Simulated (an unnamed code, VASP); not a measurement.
What PBE and HSE06 cost for Ga3BSb4

The system is a crystal of composition Ga3BSb4. A run at the HSE06 level (8 atoms, 4×4×4 k mesh) needed 5.2 min in the unnamed code, on 4 threads of an Arm Neoverse V1.

Cell: 8 atoms, space group I-42m, edges of 7.220 Å, angles of 131.6°, 131.6° and 70.9°, 25.77 Å³ per atom. Single points with forces, stress and bands on a path, computed with the unnamed code. Settings: no spin polarisation. Hardware for each run: 4 threads of an Arm Neoverse V1.

Method  Basis        k mesh  Gap (eV)  Pressure (GPa)  Largest force (eV/Å)  Wall time  Notes
PBE     PAW, 420 eV  6×6×6   0.25      1.8             0.154                 29 s
r²SCAN  PAW, 500 eV  6×6×6   0.51      0.0             0.002                 29 s
HSE06   PAW, 420 eV  4×4×4   0.87      −0.2            0.118                 5.2 min    also fields on a grid
PBE0    PAW, 420 eV  4×4×4   1.45      −0.4            0.104                 5.4 min

No ratio to PBE is drawn for r²SCAN, HSE06 or PBE0, since the runs differ in settings.

Starting cell: 8 atoms, space group I-42m, edges of 7.295 Å, angles of 131.6°, 131.6° and 70.9°, 26.59 Å³ per atom. Relaxation of cell and atoms, computed with VASP 6.6.1. Settings: plane waves to 550 eV with PAW (B, Ga_d, Sb); a 6×6×6 k mesh; no spin polarisation; r²SCAN. Result: relaxed volume 25.81 Å³/atom, gap 0.50 eV.

r²SCAN includes a first relaxation with PBE.

The HSE06 run was launched with:
    dft run input.yaml --threads 4 --pin off --max-ram 6451MiB --backend cpu --events-out ev --progress --plain --runs-dir out

Times are wall-clock times, each measured once on a shared host, where other jobs can slow it. The unnamed code was a development build of December 2026, and later builds may differ in speed. Gaps are read on the k mesh, which can miss the band edges. Results belong to these settings; their convergence is not shown here.
